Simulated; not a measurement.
# GaBPH at 14 levels of theory: results, times and hardware

GaBPH has 4 atoms, and is taken here with a charge of +1 and with spin multiplicity 2. A run at the CCSDT(Q)/cc-pVDZ level (64 basis functions) finished in 2.6 min, on 1 thread of an Arm Neoverse V1. Every run below took under five minutes.

Neighbour distances: Ga–P 2.47 Å, B–P 1.90 Å, P–H 1.43 Å. Single points, computed with an electronic-structure code. Settings: cc-pVDZ (64 functions). Hardware for each run: 1 thread of an Arm Neoverse V1.

| Method | Energy (hartree) | Correlation energy (hartree) | Wall time | Notes |
| --- | --- | --- | --- | --- |
| PBE | −2290.75434 | – | 3.4 s | unrestricted |
| revPBE | −2291.04155 | – | 3.6 s | unrestricted |
| r²SCAN | −2291.18066 | – | 9.0 s | unrestricted; also forces |
| HF | −2288.87749 | – | 5.5 s | unrestricted |
| B3LYP | −2291.31290 | – | 5.5 s | unrestricted |
| HSE06 | −2290.81202 | – | 6.0 s | unrestricted |
| ωB97M-V | −2291.10212 | – | 24 s | unrestricted; also forces |
| B2PLYP | −2290.66485 | – | 7.5 s | 20 frozen orbitals; unrestricted |
| MP2 | −2289.07202 | −0.19453 | 6.0 s | 20 frozen orbitals; unrestricted |
| RPA@PBE | −2289.23932 | −0.40070 | 6.0 s | 20 frozen orbitals; unrestricted |
| MRCISD+Q(9,9) | −2289.13032 | – | 19 s | frozen core; restricted open-shell |
| BCCD | −2289.11582 | −0.23833 | 29 s | 20 frozen orbitals; unrestricted |
| CCSD(T) | −2289.12875 | −0.25126 | 29 s | 20 frozen orbitals; unrestricted |
| CCSDT(Q) | −2289.13258 | −0.25509 | 2.6 min | 20 frozen orbitals; unrestricted |

No ratio to PBE is drawn for the higher levels, because of different settings or searches for a lower state. ⟨S²⟩ of the unrestricted determinant reaches 1.04, against 0.75 for a pure spin state. CCSDT(Q) lies 3.83 millihartree below CCSD(T). The T1 diagnostic reaches 0.075, so coupled cluster is less dependable here than usual.

The CCSDT(Q) run was launched with `dft run in.yaml --threads 1 --pin off --events-out ev --progress --plain --max-ram 2393MiB`.

Times are wall-clock times, each measured once on a shared host, where other jobs can slow it. The times of the program are those of a development build of December 2026. Unless noted, its times include a search for a lower state from other starts. Results belong to these settings; their convergence is not shown here.
